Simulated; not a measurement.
# Timings for InTeCl: PBE and r²SCAN

The system is a periodic cell of composition InTeCl. A run at the r²SCAN level (24 atoms, 4×2×4 k mesh) needed 19 min, on 1 thread of an Arm Neoverse V1.

Cell: 24 atoms, space group P2_1/c, edges of 7.622, 14.293 and 7.203 Å, angles of 90°, 93.1° and 90°, 32.65 Å³ per atom. Single points with forces, stress, populations and field gradients, run with an electronic-structure code. Settings: a 4×2×4 k mesh; no spin polarisation. Hardware for each run: 1 thread of an Arm Neoverse V1.
- PBE (plane waves to 420 eV with PAW; also fields on a grid): 6.0 min; gap 1.73 eV, pressure 1.3 GPa, largest force 0.199 eV/Å
- r²SCAN (plane waves to 500 eV with PAW): 19 min; gap 2.16 eV, pressure 0.0 GPa, largest force 0.033 eV/Å

No cost ratio is given, since the runs differ in settings.

The r²SCAN run was launched with `dft run input.yaml --threads 1 --pin off --max-ram 3072MiB --backend cpu --events-out ev --progress --plain --runs-dir out`.

Times are wall-clock times, each measured once on a shared host, where other jobs can slow it. The times of the program are those of a development build of December 2026. Gaps are read on the k mesh, which can miss the band edges. Results belong to these settings; their convergence is not shown here.
